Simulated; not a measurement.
Timings for KNbCl6: PBE and r²SCAN

The system is a crystal of composition KNbCl6. A run at the r²SCAN level (16 atoms, 4×4×3 k mesh) took 2.3 min, on 1 thread of an Intel Xeon Platinum 8375C (Ice Lake).

Cell: 16 atoms, space group Pmn2_1, edges of 7.330, 7.507 and 10.414 Å, angles of 90°, 35.82 Å³ per atom. Single points with forces, stress, populations and field gradients, computed with an electronic-structure code. Settings: a 4×4×3 k mesh; no spin polarisation. Each one ran with 1 thread of an Intel Xeon Platinum 8375C (Ice Lake).

Method  Basis        Gap (eV)  Pressure (GPa)  Largest force (eV/Å)  Wall time  Notes
PBE     PAW, 420 eV  2.23      −0.3            0.133                 67 s
r²SCAN  PAW, 500 eV  2.52      −1.0            0.245                 2.3 min    also fields on a grid

No ratio is drawn from the two times, since the runs differ in settings.

The r²SCAN run was launched with:
    dft run input.yaml --threads 1 --pin off --max-ram 2560MiB --backend cpu --events-out ev --progress --plain --runs-dir out

Times are wall-clock times, each measured once on a shared host, where other jobs can slow it. The program was a development build of December 2026, and later builds may differ in speed. Gaps are read on the k mesh, which can miss the band edges. The results hold for the settings shown, and need not be converged.
